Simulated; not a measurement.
C2H6Cr: results and run times by method

C2H6Cr has 9 atoms, and is taken here with a charge of −1 and with spin multiplicity 6, which need not be its ground state. A run at the PBE0-D4/def2-TZVPD level (176 basis functions) needed 12 s, on 2 threads of an Intel Xeon 6975P-C (Granite Rapids), building on an earlier run. Every run below took under a minute.

Neighbour distances: Cr–C 2.02 Å, C–H 1.10 to 1.11 Å. Single points, computed with an electronic-structure code. Settings: def2-TZVPD (176 functions); unrestricted; no search from other starts; started from an earlier run. Each one ran with 2 threads of an Intel Xeon 6975P-C (Granite Rapids).

Method     Energy (hartree)  Wall time
PBE-D4     −1123.93955       9.5 s
r²SCAN-D4  −1124.20684       17 s
PBE0-D4    −1123.96515       12 s

No ratio to PBE-D4 is drawn for r²SCAN-D4 or PBE0-D4, because of a start from an earlier run. The highest filled level lies above zero in at least one run, where the extra charge is then held only by the finite basis.

The PBE0-D4 run was launched with:
    dft run in.yaml --threads 2 --pin off --events-out ev --progress --plain --max-ram 4352MiB

Each time is the wall time of a single run on a shared host, where other jobs can slow it. The times of the program are those of a development build of December 2026. The results hold for the settings shown, and need not be converged.
